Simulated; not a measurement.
C2H9NSi2: results and run times by method

C2H9NSi2 (SMILES CN1[SiH2]C1[SiH3]) has 14 atoms, and is taken here as neutral and with spin multiplicity 1. A run at the CCSD(T)/def2-TZVPP level (303 basis functions) took 16 min, on 4 threads of an Arm Neoverse V1.

Neighbour distances include: Si–N 1.70 Å, Si–C 1.84 to 1.87 Å, C–N 1.44 to 1.49 Å, Si–H 1.48 to 1.49 Å. Single points, computed with an electronic-structure code. Each run used 4 threads of an Arm Neoverse V1.

Method     Basis                       Energy (hartree)  Correlation energy (hartree)  HOMO–LUMO gap (eV)  Dipole (D)  Wall time  Notes
LDA        def2-TZVPP (303 functions)  −711.83816        –                             3.93                –           1.9 s
revPBE-D4  def2-TZVPP (303 functions)  −715.25633        –                             4.07                –           2.9 s
B97M-V     def2-TZVPP (303 functions)  −715.23029        –                             4.52                –           13 s
r²SCAN-D4  def2-TZVPP (303 functions)  −715.25192        –                             4.52                0.80        7.5 s      also forces
HSE06-D4   def2-TZVPP (303 functions)  −714.96327        –                             5.33                –           5.5 s
LC-ωPBE    def2-TZVPP (303 functions)  −715.11845        –                             10.85               –           3.8 s
PBE0-D4    def2-TZVPP (303 functions)  −714.98530        –                             6.10                –           4.6 s
B2PLYP     def2-TZVPP (303 functions)  −715.01836        –                             –                   –           8.5 s      13 frozen orbitals
MP2        def2-QZVPP (581 functions)  −714.19063        −0.85799                      –                   –           37 s       13 frozen orbitals
RPA@PBE    def2-TZVPP (303 functions)  −714.64015        −1.39830                      –                   –           8.0 s      13 frozen orbitals
CCSD(T)    def2-TZVPP (303 functions)  −714.20507        −0.89720                      –                   –           16 min     13 frozen orbitals

With matching settings and hardware, B2PLYP/def2-TZVPP took about 4.6 times as long as LDA/def2-TZVPP, RPA@PBE/def2-TZVPP about 4.3 times and CCSD(T)/def2-TZVPP about 520 times. No ratio to LDA/def2-TZVPP is drawn for r²SCAN-D4/def2-TZVPP or MP2/def2-QZVPP, since the runs differ in settings.

The CCSD(T)/def2-TZVPP run was launched with:
    dft run in.yaml --threads 4 --pin off --events-out ev --progress --plain --max-ram 10444MiB

Each time is the wall time of a single run on a shared host, where other jobs can slow it. The program was a development build of December 2026, and later builds may differ in speed. Unless noted, its times include a search for a lower state from other starts. Results belong to these settings; their convergence is not shown here.
